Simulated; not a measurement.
What r²SCAN and PBE0 cost for B2SiH2BrF

B2SiH2BrF (SMILES F[B+]B[SiH-]Br) has 7 atoms, and is taken here as neutral and with spin multiplicity 3, which need not be its ground state. A run at the PBE0/def2-TZVPD level (232 basis functions) took 66 s, on 2 threads of an Intel Xeon Platinum 8259CL (Cascade Lake). Every run below took under five minutes.

Neighbour distances include: Si–Br 2.23 Å, B–Si 1.86 Å, B–F 1.28 Å, B–B 1.55 Å. Single point, computed with an electronic-structure code. Settings: def2-TZVPD (232 functions); unrestricted. PBE0 took 66 s on 2 threads of an Intel Xeon Platinum 8259CL (Cascade Lake). Result: energy −3013.82552 hartree.

Another geometry was used too. Neighbour distances include: Si–Br 2.28 Å, B–Si 1.86 Å, B–F 1.29 Å, B–B 1.51 Å. Single point, computed with an electronic-structure code. Settings: def2-SVP (102 functions); unrestricted; no search from other starts. r²SCAN-D4 took 3.3 s on 2 threads of an Intel Xeon Platinum 8259CL (Cascade Lake). Result: energy −3013.72192 hartree.

The PBE0/def2-TZVPD run was launched with:
    dft run input.yaml --threads 2 --pin off --max-ram 4350MiB --events-out events.jsonl --progress --plain --runs-dir runs

Times are wall-clock times, each measured once on a host shared with other jobs, which makes it rough. The times of the program are those of a development build of December 2026. Unless noted, its times include a search for a lower state from other starts. Results belong to these settings; their convergence is not shown here.
